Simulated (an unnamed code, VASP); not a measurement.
LaCuH4: results and run times by method

The system is a crystal of composition LaCuH4. A relaxation of cell and atoms at the r²SCAN+rVV10 level (6 atoms, 6×6×6 k mesh) took 44 min in VASP, with 1 MPI rank on an Intel Xeon.

Starting cell: 6 atoms, space group Cmmm, edges of 4.108, 4.108 and 4.271 Å, angles of 90°, 90° and 110.4°, 11.26 Å³ per atom. Relaxation of cell and atoms, run with VASP 6.6.1. Settings: plane waves to 660 eV with PAW (Cu, H, La); a 6×6×6 k mesh; no spin polarisation. r²SCAN+rVV10 took 44 min with 1 MPI rank on an Intel Xeon. Result: relaxed volume 11.65 Å³/atom, no gap.

The time of r²SCAN+rVV10 includes a first relaxation with PBE, which took 16 min.

Starting cell: 6 atoms, space group P1, edges of 4.125, 4.140 and 4.280 Å, angles of 88.3°, 90.6° and 110.5°, 11.40 Å³ per atom. Relaxation of cell and atoms, run with the unnamed code. Further output: fields on a grid. Settings: plane waves to 420 eV with PAW; a 4×4×4 k mesh; no spin polarisation; PBEsol. Result: relaxed volume 10.52 Å³/atom, gap 1.43 eV.

Each step of the r²SCAN+rVV10 run was launched with:
    mpirun -np 1 vasp_std > vasp.out

Each time is the wall time of a single run on a shared host, where other jobs can slow it. Gaps are read on the k mesh, which can miss the band edges. The results hold for the settings shown, and need not be converged.
